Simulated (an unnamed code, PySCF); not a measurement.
# Timings for C2H10NPSi: CCSD(T) and more

C2H10NPSi (SMILES CC[SiH](N)P) has 15 atoms, and is taken here as neutral and with spin multiplicity 1. A run at the CCSD(T)/def2-SVP level (128 basis functions) took 21 s in the unnamed code, on 2 threads of an Intel Xeon at 2.7 GHz.

Neighbour distances include: Si–P 2.25 Å, Si–N 1.72 Å, Si–C 1.90 Å, C–C 1.52 Å. NMR calculations, computed with PySCF 2.14.0 (with in-house routines). Settings: density fitting.
- KT3 (aug-pcSseg-1, 234 functions; continuum solvent, dimethylsulfoxide): mean C shielding 171.1 ppm, mean H shielding 30.19 ppm, HOMO–LUMO gap 5.13 eV
- OLYP (pcSseg-0, 73 functions): mean C shielding 177.5 ppm, mean H shielding 32.19 ppm, HOMO–LUMO gap 5.50 eV
- PBE0 (pcSseg-1, 149 functions): mean C shielding 175.2 ppm, mean H shielding 30.42 ppm, HOMO–LUMO gap 7.72 eV

No ratio to KT3/aug-pcSseg-1 is drawn for PBE0/pcSseg-1, since the runs differ in hardware and settings.

Another geometry was used too. Neighbour distances include: Si–P 2.30 Å, Si–N 1.75 Å, Si–C 1.89 Å, C–C 1.53 Å. Single points, computed with the unnamed code. Each one ran with 2 threads of an Intel Xeon at 2.7 GHz.
- MP2 (def2-TZVPP, 317 functions; 13 frozen orbitals): 13 s; energy −766.65021 hartree, correlation energy −0.85695 hartree
- CCSD(T) (def2-SVP, 128 functions; 13 frozen orbitals): 21 s; energy −766.19879 hartree, correlation energy −0.78336 hartree

No ratio is drawn from the two times, since the runs differ in settings.

Another geometry was used too. Neighbour distances include: Si–P 2.25 Å, Si–N 1.73 Å, Si–C 1.91 Å, C–C 1.52 Å. Single point, run with the unnamed code. Settings: def2-SVP (128 functions); no search from other starts. r²SCAN-D4 took 2.5 s on 2 threads of an Intel Xeon at 2.7 GHz. Result: energy −767.42653 hartree.

The CCSD(T)/def2-SVP run was launched with `dft run input.yaml --threads 2 --pin off --max-ram 4350MiB --events-out events.jsonl --progress --plain --runs-dir runs`.

Each time is the wall time of a single run on a shared host, where other jobs can slow it. The times of the unnamed code are those of a development build of December 2026. Unless noted, its times include a search for a lower state from other starts. Results belong to these settings; their convergence is not shown here.
